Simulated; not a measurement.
# C2H7InO3: results and run times by method

C2H7InO3 (SMILES OC[CH2][In]([OH])[OH]) has 13 atoms, and is taken here as neutral and with spin multiplicity 1. A run at the r²SCAN-D4/def2-SVP level (131 basis functions) needed 5.4 s, on 2 threads of an Intel Xeon at 2.5 GHz (Skylake/Cascade Lake).

Neighbour distances include: In–O 1.96 to 1.97 Å, In–C 2.24 Å, C–O 1.42 Å, C–C 1.51 Å. Single points, computed with an electronic-structure code. Hardware for each run: 2 threads of an Intel Xeon at 2.5 GHz (Skylake/Cascade Lake).
- r²SCAN-D4 (def2-SVP, 131 functions; no search from other starts; core potential): 5.4 s; energy −495.91558 hartree
- HF (STO-3G, 59 functions): 1.9 s; energy −5983.30821 hartree

No cost ratio is given, since the runs differ in settings.

The r²SCAN-D4/def2-SVP run was launched with `dft run input.yaml --threads 2 --pin off --max-ram 4350MiB --events-out events.jsonl --progress --plain --runs-dir runs`.

Each time is the wall time of a single run on a shared host, where other jobs can slow it. The program was a development build of December 2026, and later builds may differ in speed. Unless noted, its times include a search for a lower state from other starts. Results belong to these settings; their convergence is not shown here.
